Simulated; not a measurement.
# How long does HSE06 take for Hf3SiO8?

The system is a crystal of composition Hf3SiO8. A run at the HSE06 level (12 atoms, 4×4×2 k mesh) needed 80 s, on one NVIDIA H100 GPU and 2 threads of an AMD EPYC 7R13 (Zen 3).

Cell: 12 atoms, space group Cm, edges of 5.762, 5.762 and 7.636 Å, angles of 109.4°, 109.4° and 39.8°, 12.64 Å³ per atom. Single points with forces, stress and bands on a path, run with an electronic-structure code. Settings: no spin polarisation. Hardware for each run: one NVIDIA H100 GPU and 2 threads of an AMD EPYC 7R13 (Zen 3).

| Method | Basis | k mesh | Gap (eV) | Pressure (GPa) | Largest force (eV/Å) | Wall time | Notes |
| --- | --- | --- | --- | --- | --- | --- | --- |
| PBE | PAW, 420 eV | 8×8×4 | 4.01 | 5.1 | 0.163 | 13 s | also fields on a grid |
| r²SCAN | PAW, 500 eV | 8×8×4 | 4.54 | 0.0 | 0.006 | 24 s |  |
| HSE06 | PAW, 420 eV | 4×4×2 | 5.68 | 0.0 | 0.104 | 80 s | also fields on a grid |
| PBE0 | PAW, 420 eV | 4×4×2 | 6.45 | 0.0 | 0.104 | 88 s |  |

No ratio to PBE is drawn for r²SCAN, HSE06 or PBE0, since the runs differ in settings.

Starting cell: 12 atoms, space group Cm, edges of 5.822, 5.822 and 7.689 Å, angles of 109.4°, 109.4° and 39.7°, 12.97 Å³ per atom. Relaxation of cell and atoms, run with an electronic-structure code. Settings: plane waves to 500 eV with PAW; a 6×6×4 k mesh; no spin polarisation. r²SCAN took 46 s on one NVIDIA H100 GPU and 2 threads of an AMD EPYC 7R13 (Zen 3). Result: relaxed volume 12.64 Å³/atom, gap 4.54 eV.

Each time is the wall time of a single run on a host shared with other jobs, which makes it rough. Other jobs may have used the GPU too. The program was a development build of December 2026, and later builds may differ in speed. Gaps are read on the k mesh, which can miss the band edges. Results belong to these settings; their convergence is not shown here.
